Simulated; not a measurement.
# What HF and r²SCAN cost for C4H10P2S

C4H10P2S (SMILES C=C[PH](=S)CCP) has 17 atoms, and is taken here as neutral and with spin multiplicity 1. A run at the r²SCAN-D4/def2-SVP level (160 basis functions) took 2.8 s, on 4 threads of an Arm Neoverse V1. Every run below took under ten seconds.

Neighbour distances include: P–S 1.93 Å, C–P 1.81 to 1.87 Å, C–C 1.32 to 1.52 Å, P–H 1.39 to 1.40 Å. Single points, run with an electronic-structure code. Each one ran with 4 threads of an Arm Neoverse V1.
- r²SCAN-D4 (def2-SVP, 160 functions; no search from other starts): 2.8 s; energy −1238.69719 hartree
- HF (STO-3G, 57 functions): 0.28 s; energy −1222.34126 hartree

No cost ratio is given, since the runs differ in settings.

The r²SCAN-D4/def2-SVP run was launched with `dft run input.yaml --threads 4 --pin off --max-ram 7830MiB --events-out events.jsonl --progress --plain --runs-dir runs`.

Each time is the wall time of a single run on a shared host, where other jobs can slow it. The program was a development build of December 2026, and later builds may differ in speed. Unless noted, its times include a search for a lower state from other starts. Results belong to these settings; their convergence is not shown here.
